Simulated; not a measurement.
Timings for Zr3SbF3: PBE and r²SCAN

The system is a crystal of composition Zr3SbF3. A run at the r²SCAN level (7 atoms, 8×8×6 k mesh) finished in 2.2 min, on 1 thread of an Arm Neoverse N1. Every run below took under five minutes.

Cell: 7 atoms, space group P4mm, edges of 4.415, 4.415 and 7.159 Å, angles of 90°, 19.94 Å³ per atom. Single points with forces and stress, computed with an electronic-structure code. Settings: no spin polarisation. Hardware for each run: 1 thread of an Arm Neoverse N1.

Method  Basis        k mesh  Gap (eV)  Pressure (GPa)  Largest force (eV/Å)  Wall time
PBE     PAW, 420 eV  6×6×4   none      0.1             0.020                 29 s
r²SCAN  PAW, 500 eV  8×8×6   none      −1.5            0.229                 2.2 min

No ratio is drawn from the two times, since the runs differ in settings.

The r²SCAN run was launched with:
    dft run input.yaml --threads 1 --pin off --max-ram 2560MiB --backend cpu --events-out ev --progress --plain --runs-dir out

Times are wall-clock times, each measured once on a shared host, where other jobs can slow it. The times of the program are those of a development build of December 2026. Results belong to these settings; their convergence is not shown here.
